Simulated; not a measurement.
# Timings for Al6As6H18: PBE, RPA@HF and more

Al6As6H18 has 30 atoms, and is taken here as neutral and with spin multiplicity 3, which need not be its ground state. A run at the RPA@HF/6-31G* level (336 basis functions) finished in 9.5 s, on one NVIDIA H100 GPU and 2 threads of an AMD EPYC 7R13 (Zen 3).

Neighbour distances: Al–As 2.46 to 2.53 Å, As–H 1.52 to 1.53 Å, Al–H 1.60 to 1.62 Å. Single points, run with an electronic-structure code. Settings: unrestricted; no search from other starts. Each one ran with one NVIDIA H100 GPU and 2 threads of an AMD EPYC 7R13 (Zen 3).

| Method | Basis | Energy (hartree) | Correlation energy (hartree) | Wall time | Notes |
| --- | --- | --- | --- | --- | --- |
| PBE-D4 | def2-TZVP (618 functions) | −14878.01094 | – | 16 s | density fitting; started from an earlier run |
| PBE0-D4 | def2-TZVP (618 functions) | −14878.54577 | – | 53 s | density fitting |
| RPA@HF | 6-31G* (336 functions) | −14867.48247 | −2.09914 | 9.5 s | 84 frozen orbitals |

No ratio to PBE-D4/def2-TZVP is drawn for PBE0-D4/def2-TZVP or RPA@HF/6-31G*, since the runs differ in settings.

The RPA@HF/6-31G* run was launched with `dft run in.yaml --threads 2 --pin off --events-out ev --progress --plain --max-ram 31744MiB --backend cuda --devices 0, --max-vram 18GiB`.

Times are wall-clock times, each measured once on a host shared with other jobs, which makes it rough. Other jobs may have used the GPU too. The times of the program are those of a development build of December 2026. The results hold for the settings shown, and need not be converged.
